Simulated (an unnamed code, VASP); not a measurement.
Timings for Si32C31: HSE06

The system is a supercell of composition Si32C31 with a charge of +4 per cell. A run at the HSE06 level (63 atoms, 1×1×1 shifted k mesh) took 8.1 s in the unnamed code, on one NVIDIA GB200 GPU and 8 threads of an Arm Neoverse V2.

Cell: 63 atoms, edges of 8.714 Å, angles of 90°, 10.50 Å³ per atom. Single point with forces, populations and analysis of states, computed with the unnamed code. Settings: plane waves to 420 eV with PAW; a 1×1×1 shifted k mesh; no spin polarisation; symmetry off. HSE06 took 8.1 s on one NVIDIA GB200 GPU and 8 threads of an Arm Neoverse V2. Result: largest force 0.220 eV/Å.

At one k point in this cell, the results of HSE06 may be off.

The cell is the same as above. Single point with forces and stress, run with VASP 6.6.1. Settings: plane waves to 520 eV with PAW (C, Si); a 1×1×1 shifted k mesh; no spin polarisation; symmetry off; PBEsol. Result: no gap, largest force 0.309 eV/Å.

The HSE06 run was launched with:
    dft run in.yaml --threads 8 --pin off --max-ram 118750MiB --runs-dir r --events-out ev --progress --plain --backend cuda --devices 0, --max-vram 170GiB

Each time is the wall time of a single run on a host shared with other jobs, which makes it rough. Other jobs may have used the GPU too. The unnamed code was a development build of December 2026, and later builds may differ in speed. The 1×1×1 mesh is coarse, and a denser one would cost more. Results belong to these settings; their convergence is not shown here.
